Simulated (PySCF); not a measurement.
# C6H11N3: results and run times by method

C6H11N3 (SMILES CCc1nnc(C)n1C) has 20 atoms, and is taken here as neutral and with spin multiplicity 1. An NMR calculation at the PBE0/pcSseg-1 level (208 basis functions) needed 38 s in PySCF, on 1 thread of an Arm Neoverse V1. Every run below took under a minute.

Neighbour distances: N–N 1.36 Å, C–N 1.31 to 1.44 Å, C–C 1.48 to 1.53 Å, C–H 1.10 Å. NMR calculations, computed with PySCF 2.14.0 (with in-house routines). Settings: pcSseg-1 (208 functions); density fitting. Each one ran with 1 thread of an Arm Neoverse V1.

| Method | Mean C shielding (ppm) | Mean H shielding (ppm) | HOMO–LUMO gap (eV) | Wall time | Notes |
| --- | --- | --- | --- | --- | --- |
| B97-2 | 119.5 | 29.05 | 7.13 | 36 s |  |
| PBE0 | 118.4 | 28.80 | 7.65 | 38 s | continuum solvent, tetrahydrofuran |

No ratio is drawn from the two times, since the runs differ in settings.

Times are wall-clock times, each measured once on a shared host, where other jobs can slow it. The results hold for the settings shown, and need not be converged.
